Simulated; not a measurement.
# What HF and r²SCAN cost for CH4CuGaSi

CH4CuGaSi has 8 atoms, and is taken here as neutral and with spin multiplicity 3, which need not be its ground state. A run at the r²SCAN-D4/def2-SVP level (115 basis functions) finished in 3.6 s, on 2 threads of an Intel Xeon 6975P-C (Granite Rapids).

Neighbour distances include: Cu–Ga 3.01 Å, Ga–Si 2.50 Å, Cu–C 2.04 Å, Si–C 1.94 Å. Single points, run with an electronic-structure code. Settings: unrestricted. Each one ran with 2 threads of an Intel Xeon 6975P-C (Granite Rapids).

| Method | Basis | Energy (hartree) | Wall time | Notes |
| --- | --- | --- | --- | --- |
| r²SCAN-D4 | def2-SVP (115 functions) | −3894.58874 | 3.6 s | no search from other starts |
| HF | STO-3G (54 functions) | −3846.73848 | 21 s |  |

No ratio is drawn from the two times, since the runs differ in settings. ⟨S²⟩ of the unrestricted determinant reaches 3.98, against 2.00 for a pure spin state.

The r²SCAN-D4/def2-SVP run was launched with `dft run input.yaml --threads 2 --pin off --max-ram 4350MiB --events-out events.jsonl --progress --plain --runs-dir runs`.

Each time is the wall time of a single run on a host shared with other jobs, which makes it rough. The times of the program are those of a development build of December 2026. Unless noted, its times include a search for a lower state from other starts. Results belong to these settings; their convergence is not shown here.
